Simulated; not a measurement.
# C4H6Cl2O at 3 levels of theory: results, times and hardware

C4H6Cl2O (SMILES O=CCC(Cl)CCl) has 13 atoms, and is taken here as neutral and with spin multiplicity 1. A run at the CCSD(T)/def2-SVP level (136 basis functions) took 21 s, on 4 threads of an Arm Neoverse V1. Every run below took under a minute.

Neighbour distances: C–Cl 1.80 to 1.81 Å, C–O 1.21 Å, C–C 1.51 to 1.52 Å, C–H 1.10 to 1.12 Å. Single points, run with an electronic-structure code. Hardware for each run: 4 threads of an Arm Neoverse V1.
- MP2 (def2-TZVPP, 323 functions; 15 frozen orbitals): 8.7 s; energy −1150.21110 hartree, correlation energy −1.27714 hartree
- CCSD(T) (def2-SVP, 136 functions; 15 frozen orbitals): 21 s; energy −1149.44948 hartree, correlation energy −1.09542 hartree

No cost ratio is given, since the runs differ in settings.

Another geometry was used too. Neighbour distances: C–Cl 1.78 to 1.79 Å, C–O 1.20 Å, C–C 1.50 to 1.52 Å, C–H 1.09 to 1.11 Å. Single point, run with an electronic-structure code. Settings: def2-SVP (136 functions); no search from other starts. r²SCAN-D4 took 2.1 s on 4 threads of an Arm Neoverse V1. Result: energy −1151.00505 hartree.

The CCSD(T)/def2-SVP run was launched with `dft run input.yaml --threads 4 --pin off --max-ram 7830MiB --events-out events.jsonl --progress --plain --runs-dir runs`.

Each time is the wall time of a single run on a host shared with other jobs, which makes it rough. The times of the program are those of a development build of December 2026. Unless noted, its times include a search for a lower state from other starts. Results belong to these settings; their convergence is not shown here.
